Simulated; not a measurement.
# What HF and r²SCAN cost for C2H3MgNaO

C2H3MgNaO has 8 atoms, and is taken here as neutral and with spin multiplicity 1. A run at the r²SCAN-D4/def2-SVP level (90 basis functions) finished in 5.1 s, on 1 thread of an Intel Xeon at 2.5 GHz (Skylake/Cascade Lake). Every run below took under ten seconds.

Neighbour distances include: Na–Mg 2.65 Å, Mg–O 1.73 Å, C–C 1.20 Å, O–H 0.95 Å. No bond of normal length joins C2H2 and NaMgHO, which come within 2.31 Å. Single points, run with an electronic-structure code. Each run used 1 thread of an Intel Xeon at 2.5 GHz (Skylake/Cascade Lake).

| Method | Basis | Energy (hartree) | Wall time | Notes |
| --- | --- | --- | --- | --- |
| r²SCAN-D4 | def2-SVP (90 functions) | −515.15707 | 5.1 s | no search from other starts |
| HF | STO-3G (36 functions) | −507.07776 | 0.65 s |  |

No ratio is drawn from the two times, since the runs differ in settings.

The r²SCAN-D4/def2-SVP run was launched with `dft run input.yaml --threads 1 --pin off --max-ram 2610MiB --events-out events.jsonl --progress --plain --runs-dir runs`.

Each time is the wall time of a single run on a host shared with other jobs, which makes it rough. The times of the program are those of a development build of December 2026. Unless noted, its times include a search for a lower state from other starts. The results hold for the settings shown, and need not be converged.
